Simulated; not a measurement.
# The cost of calculations on C2Mo2

C2Mo2 has 4 atoms, and is taken here as neutral and with spin multiplicity 1. A run at the CCSD(T)/def2-TZVPP level (174 basis functions) needed 2.2 min, on 4 threads of an Arm Neoverse V1, building on an earlier run. Every run below took under five minutes.

Neighbour distances: Mo–Mo 2.03 Å, Mo–C 1.96 to 2.35 Å, C–C 1.36 Å. Single points, computed with an electronic-structure code. Settings: no search from other starts; core potential; started from an earlier run. Each one ran with 4 threads of an Arm Neoverse V1.

| Method | Basis | Energy (hartree) | Correlation energy (hartree) | HOMO–LUMO gap (eV) | Dipole (D) | Wall time | Notes |
| --- | --- | --- | --- | --- | --- | --- | --- |
| PBE-D4 | def2-TZVP (142 functions) | −212.44967 | – | 1.19 | 4.54 | 1.9 s | also forces |
| r²SCAN-D4 | def2-TZVP (142 functions) | −212.48035 | – | 1.48 | – | 3.6 s |  |
| BHLYP-D4 | def2-TZVP (142 functions) | −212.11197 | – | 4.50 | – | 3.6 s |  |
| HSE06-D4 | def2-TZVP (142 functions) | −212.31833 | – | 2.16 | – | 2.6 s |  |
| PBE0-D4 | def2-TZVP (142 functions) | −212.32131 | – | 2.90 | – | 2.7 s |  |
| CCSD(T) | def2-TZVPP (174 functions) | −211.96277 | −1.46118 | – | – | 2.2 min | 2 frozen orbitals |

No ratio to PBE-D4/def2-TZVP is drawn for the higher levels, since the runs differ in settings. The T1 diagnostic reaches 0.095, so coupled cluster is less dependable here than usual.

The CCSD(T)/def2-TZVPP run was launched with `dft run in.yaml --threads 4 --pin off --events-out ev --progress --plain --max-ram 3916MiB`.

Each time is the wall time of a single run on a host shared with other jobs, which makes it rough. The program was a development build of December 2026, and later builds may differ in speed. The results hold for the settings shown, and need not be converged.
